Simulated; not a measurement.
How long does r²SCAN take for C4H6F2OS?

C4H6F2OS (SMILES FCCC(=S)OCF) has 14 atoms, and is taken here as neutral and with spin multiplicity 1. A run at the r²SCAN-D4/def2-SVP level (146 basis functions) took 1.8 s, on 4 threads of an Arm Neoverse V2. Every run below took under ten seconds.

Neighbour distances include: C–S 1.63 Å, C–F 1.34 to 1.37 Å, C–O 1.33 to 1.40 Å, C–C 1.50 to 1.53 Å. Single points, computed with an electronic-structure code. Hardware for each run: 4 threads of an Arm Neoverse V2.

Method     Basis                     Energy (hartree)  Wall time  Notes
r²SCAN-D4  def2-SVP (146 functions)  −828.42409        1.8 s      no search from other starts
HF         STO-3G (50 functions)     −816.16891        0.20 s

No ratio is drawn from the two times, since the runs differ in settings.

The r²SCAN-D4/def2-SVP run was launched with:
    dft run input.yaml --threads 4 --pin off --max-ram 7830MiB --events-out events.jsonl --progress --plain --runs-dir runs

Times are wall-clock times, each measured once on a shared host, where other jobs can slow it. The program was a development build of December 2026, and later builds may differ in speed. Unless noted, its times include a search for a lower state from other starts. The results hold for the settings shown, and need not be converged.
